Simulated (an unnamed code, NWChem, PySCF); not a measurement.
# C2H5AlN2 at 16 levels of theory: results, times and hardware

C2H5AlN2 (SMILES NC#[C][AlH][NH2]) has 10 atoms, and is taken here as neutral and with spin multiplicity 1. A run at the CCSD(T)/def2-TZVPP level (236 basis functions) needed 11 min in the unnamed code, on 2 threads of an Arm Neoverse V1.

Neighbour distances include: Al–N 1.77 Å, Al–C 1.88 Å, C–N 1.33 Å, C–C 1.22 Å. Single points, run with the unnamed code. Each run used 2 threads of an Arm Neoverse V1.

| Method | Basis | Energy (hartree) | Correlation energy (hartree) | HOMO–LUMO gap (eV) | Dipole (D) | Wall time | Notes |
| --- | --- | --- | --- | --- | --- | --- | --- |
| LDA | def2-TZVPP (236 functions) | −428.54885 | – | 4.22 | – | 2.1 s |  |
| revPBE-D4 | def2-TZVPP (236 functions) | −431.13758 | – | 4.30 | – | 3.4 s |  |
| B97M-V | def2-TZVPP (236 functions) | −431.15723 | – | 4.71 | – | 16 s |  |
| r²SCAN-D4 | def2-TZVPP (236 functions) | −431.09373 | – | 4.81 | 2.83 | 8.5 s | also forces |
| HSE06-D4 | def2-TZVPP (236 functions) | −430.87554 | – | 5.43 | – | 6.0 s |  |
| PBE0-D4 | def2-TZVPP (236 functions) | −430.89196 | – | 6.19 | – | 5.5 s |  |
| r²SCAN0-D4 | def2-TZVPP (236 functions) | −431.06271 | – | 6.55 | – | 9.5 s |  |
| B2PLYP | def2-TZVPP (236 functions) | −430.96087 | – | – | – | 11 s | 9 frozen orbitals |
| MP2 | def2-QZVPP (448 functions) | −430.41394 | −0.85314 | – | – | 39 s | 9 frozen orbitals |
| RPA@PBE | def2-TZVPP (236 functions) | −430.77907 | −1.28555 | – | – | 12 s | 9 frozen orbitals |
| CCSD(T) | def2-TZVPP (236 functions) | −430.40625 | −0.86121 | – | – | 11 min | 9 frozen orbitals |

With matching settings and hardware, B2PLYP/def2-TZVPP took about 5.0 times as long as LDA/def2-TZVPP, RPA@PBE/def2-TZVPP about 5.5 times and CCSD(T)/def2-TZVPP about 310 times. No ratio to LDA/def2-TZVPP is drawn for r²SCAN-D4/def2-TZVPP or MP2/def2-QZVPP, since the runs differ in settings.

Neighbour distances include: Al–N 1.77 Å, Al–C 1.88 Å, C–N 1.33 Å, C–C 1.22 Å. Single points with forces, run with PySCF 2.14.0. Each run used 1 thread of an Intel Xeon at 2.5 GHz (Skylake/Cascade Lake).

| Method | Basis | Energy (hartree) | HOMO–LUMO gap (eV) | Dipole (D) |
| --- | --- | --- | --- | --- |
| SVWN5 | 6-31+G* (104 functions) | −428.43556 | 4.15 | 2.84 |
| r²SCAN | 6-31G* (84 functions) | −430.96553 | 4.70 | 2.94 |
| B3LYP | 6-31G* (84 functions) | −431.12748 | 5.64 | 2.80 |

No ratio to SVWN5/6-31+G* is drawn for r²SCAN/6-31G* or B3LYP/6-31G*, since the runs differ in settings. A busy host probably lengthened the runs of SVWN5/6-31+G* and r²SCAN/6-31G*.

The geometry is the same as just above. Single points with forces, computed with NWChem 7.3.0. Each one ran with 1 thread of an AMD EPYC 9R45 (Zen 5).

| Method | Basis | Energy (hartree) | HOMO–LUMO gap (eV) | Dipole (D) |
| --- | --- | --- | --- | --- |
| r²SCAN | 6-31G* (84 functions) | −430.96554 | 4.70 | 2.94 |
| HF | def2-SVP (99 functions) | −429.23772 | 11.90 | 2.61 |
| PBE0 | def2-SVP (99 functions) | −430.58136 | – | – |

No ratio to r²SCAN/6-31G* is drawn for PBE0/def2-SVP, since the runs differ in settings.

The CCSD(T)/def2-TZVPP run was launched with `dft run in.yaml --threads 2 --pin off --events-out ev --progress --plain --max-ram 4352MiB`.

Each time is the wall time of a single run on a host shared with other jobs, which makes it rough. The unnamed code was a development build of December 2026, and later builds may differ in speed. Unless noted, its times include a search for a lower state from other starts. Results belong to these settings; their convergence is not shown here.
